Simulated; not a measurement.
# Timings for C2H6BKO: HF and r²SCAN

C2H6BKO has 11 atoms, and is taken here as neutral and with spin multiplicity 1. A run at the r²SCAN-D4/def2-SVP level (110 basis functions) finished in 6.0 s, on 2 threads of an AMD EPYC (Zen 3). Every run below took under ten seconds.

Neighbour distances include: K–O 3.35 Å, K–C 2.73 Å, K–B 2.82 Å, B–O 1.41 Å. Single points, computed with an electronic-structure code. Each run used 2 threads of an AMD EPYC (Zen 3).
- r²SCAN-D4 (def2-SVP, 110 functions; no search from other starts): 6.0 s; energy −779.52339 hartree
- HF (STO-3G, 39 functions): 0.99 s; energy −769.63422 hartree

No ratio is drawn from the two times, since the runs differ in settings.

The r²SCAN-D4/def2-SVP run was launched with `dft run input.yaml --threads 2 --pin off --max-ram 4350MiB --events-out events.jsonl --progress --plain --runs-dir runs`.

Times are wall-clock times, each measured once on a shared host, where other jobs can slow it. The program was a development build of December 2026, and later builds may differ in speed. Unless noted, its times include a search for a lower state from other starts. The results hold for the settings shown, and need not be converged.
